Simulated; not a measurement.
# N2H2S at 2 levels of theory: results, times and hardware

N2H2S (SMILES [nH]1[nH]s1) has 5 atoms, and is taken here as neutral and with spin multiplicity 1. A run at the r²SCAN-D4/def2-SVP level (56 basis functions) took 0.52 s, on 1 thread of an Intel Xeon 6975P-C (Granite Rapids). Every run below took under ten seconds.

Neighbour distances: N–S 1.72 Å, N–N 1.43 Å, N–H 1.03 Å. Single points, run with an electronic-structure code. Hardware for each run: 1 thread of an Intel Xeon 6975P-C (Granite Rapids).

| Method | Basis | Energy (hartree) | Wall time | Notes |
| --- | --- | --- | --- | --- |
| r²SCAN-D4 | def2-SVP (56 functions) | −508.48598 | 0.52 s | no search from other starts |
| HF | STO-3G (21 functions) | −501.71533 | 0.08 s |  |

No ratio is drawn from the two times, since the runs differ in settings.

The r²SCAN-D4/def2-SVP run was launched with `dft run input.yaml --threads 1 --pin off --max-ram 2610MiB --events-out events.jsonl --progress --plain --runs-dir runs`.

Each time is the wall time of a single run on a host shared with other jobs, which makes it rough. The times of the program are those of a development build of December 2026. Unless noted, its times include a search for a lower state from other starts. The results hold for the settings shown, and need not be converged.
